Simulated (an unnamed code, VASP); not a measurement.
# How long does r²SCAN take for TiFe3?

The system is a crystal of composition TiFe3. A relaxation of cell and atoms at the r²SCAN level (4 atoms, 12×12×12 k mesh) needed 3.9 min in the unnamed code, on 1 thread of a virtual AMD Turin (Zen 5).

Starting cell: 4 atoms, space group Pm-3m, edges of 3.693 Å, angles of 90°, 12.60 Å³ per atom. Relaxation of cell and atoms, computed with the unnamed code. Further output: populations. Settings: plane waves to 500 eV with PAW; a 12×12×12 k mesh; spin-polarised. r²SCAN took 3.9 min on 1 thread of a virtual AMD Turin (Zen 5). Result: relaxed volume 12.61 Å³/atom, no gap, net moment 5.85 μB.

Another cell: 4 atoms, space group Pm-3m, edges of 3.580 Å, angles of 90°, 11.47 Å³ per atom. Single point with populations, computed with VASP 6.6.1. Settings: plane waves to 600 eV with PAW (Fe, Ti_sv); a 12×12×12 k mesh; spin-polarised; PBEsol. Result: no gap, pressure −0.3 GPa, net moment 3.80 μB.

The r²SCAN run was launched with `dft run input.yaml --threads 1 --pin off --max-ram 2560MiB --backend cpu --events-out ev --progress --plain --runs-dir out`.

Times are wall-clock times, each measured once on a shared host, where other jobs can slow it. The times of the unnamed code are those of a development build of December 2026. With spin, its times can include a search for a lower state. Some runs may not have reached the lowest state. Results belong to these settings; their convergence is not shown here.
